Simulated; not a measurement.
# How long does r²SCAN take for In2H2Cl2F2?

In2H2Cl2F2 has 8 atoms, and is taken here as neutral and with spin multiplicity 1. A run at the r²SCAN-D4/def2-SVP level (126 basis functions) needed 3.3 s, on 2 threads of an Arm Neoverse V1. Every run below took under ten seconds.

Neighbour distances: In–Cl 2.38 to 2.85 Å, In–F 1.96 to 2.16 Å, In–H 1.65 Å, Cl–H 1.27 Å. Single points, computed with an electronic-structure code. Hardware for each run: 2 threads of an Arm Neoverse V1.
- r²SCAN-D4 (def2-SVP, 126 functions; no search from other starts; core potential): 3.3 s; energy −1501.26532 hartree, HOMO–LUMO gap 4.52 eV
- HF (STO-3G, 84 functions): 1.7 s; energy −12472.23604 hartree

No ratio is drawn from the two times, since the runs differ in settings.

The r²SCAN-D4/def2-SVP run was launched with `dft run input.yaml --threads 2 --pin off --max-ram 6090MiB --events-out events.jsonl --progress --plain --runs-dir runs`.

Each time is the wall time of a single run on a host shared with other jobs, which makes it rough. The program was a development build of December 2026, and later builds may differ in speed. Unless noted, its times include a search for a lower state from other starts. Results belong to these settings; their convergence is not shown here.
